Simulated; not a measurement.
# How long does r²SCAN take for CH2MgNNa?

CH2MgNNa has 6 atoms, and is taken here as neutral and with spin multiplicity 1. A run at the r²SCAN-D4/def2-SVP level (71 basis functions) finished in 2.3 s, on 1 thread of an Arm Neoverse V2.

Neighbour distances include: Na–Mg 2.69 Å, Mg–N 2.34 Å, Na–N 2.58 Å, C–N 1.17 Å. Single points, computed with an electronic-structure code. Each one ran with 1 thread of an Arm Neoverse V2.
- r²SCAN-D4 (def2-SVP, 71 functions; no search from other starts): 2.3 s; energy −456.04369 hartree
- HF (STO-3G, 30 functions): 0.14 s; energy −449.00719 hartree

No cost ratio is given, since the runs differ in settings.

The r²SCAN-D4/def2-SVP run was launched with `dft run input.yaml --threads 1 --pin off --max-ram 2610MiB --events-out events.jsonl --progress --plain --runs-dir runs`.

Each time is the wall time of a single run on a host shared with other jobs, which makes it rough. The times of the program are those of a development build of December 2026. Unless noted, its times include a search for a lower state from other starts. The results hold for the settings shown, and need not be converged.
